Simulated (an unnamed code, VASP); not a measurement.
# How long does HSE06 take for In6Ga10As10P6?

The system is an interface cell of composition In6Ga10As10P6. A run at the HSE06 level (32 atoms, 4×3×1 k mesh) needed 57 s in the unnamed code, on one NVIDIA H100 GPU and 4 threads of an AMD EPYC 7R13 (Zen 3).

Cell: 32 atoms, edges of 4.002, 5.660 and 32.815 Å, angles of 90°. Single points with forces, populations and analysis of states, run with the unnamed code. Settings: a 4×3×1 k mesh; no spin polarisation. Hardware for each run: one NVIDIA H100 GPU and 4 threads of an AMD EPYC 7R13 (Zen 3).

| Method | Basis | Gap (eV) | Largest force (eV/Å) | Wall time | Notes |
| --- | --- | --- | --- | --- | --- |
| r²SCAN | PAW, 500 eV | 1.03 | 0.056 | 6.9 s |  |
| HSE06 | PAW, 420 eV | 1.42 | 0.033 | 57 s | also fields on a grid |

No ratio is drawn from the two times, since the runs differ in settings.

The cell is the same as above. Single point with forces, stress and fields on a grid, computed with VASP 6.6.1. Settings: plane waves to 400 eV with PAW (As, Ga_d, In_d, P); a 6×4×1 k mesh; no spin polarisation. PBEsol result: gap 0.48 eV, largest force 0.019 eV/Å.

The HSE06 run was launched with `dft run in.yaml --threads 4 --pin off --max-ram 42750MiB --runs-dir r --events-out ev --progress --plain --backend cuda --devices 0, --max-vram 37GiB`.

Each time is the wall time of a single run on a host shared with other jobs, which makes it rough. Other jobs may have used the GPU too. The times of the unnamed code are those of a development build of December 2026. Gaps lie between the cell's highest filled and lowest empty level on the k mesh. The results hold for the settings shown, and need not be converged.
